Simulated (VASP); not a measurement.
# ZnCSb3 at 3 levels of theory: results, times and hardware

The system is a crystal of composition ZnCSb3 with a charge of −2 per cell. A run at the HSE06 level (10 atoms, 2×2×2 k mesh) took 17 min in VASP, with 1 MPI rank on an Intel Xeon.

Cell: 10 atoms, space group R-3c, edges of 6.365, 6.365 and 7.775 Å, angles of 65.8°, 114.2° and 120°, 24.04 Å³ per atom. Single points with forces and stress, run with VASP 6.6.1. Each one ran with 1 MPI rank on an Intel Xeon.
- PBE (plane waves to 600 eV with PAW (C, Sb, Zn); 4×4×4 mesh; no spin polarisation): 4.0 min; no gap, largest force 12.382 eV/Å
- PBEsol (plane waves to 600 eV with PAW (C, Sb, Zn); 4×4×4 mesh; spin-polarised; also populations and fields on a grid): 24 min; no gap, largest force 12.194 eV/Å
- HSE06 (plane waves to 520 eV with PAW (C, Sb, Zn); 2×2×2 mesh; PRECFOCK = Fast; no spin polarisation): 17 min; no gap, largest force 12.147 eV/Å

No ratio to PBE is drawn for HSE06, since the runs differ in settings. The forces show that the atoms are well away from equilibrium. The time of HSE06 includes a first step with PBE, which took 48 s.

Each step of the HSE06 run was launched with `mpirun -np 1 vasp_std > vasp.out`.

Times are wall-clock times, each measured once on a host shared with other jobs, which makes it rough. The 2×2×2 mesh is coarse, and a denser one would cost more. Results belong to these settings; their convergence is not shown here.
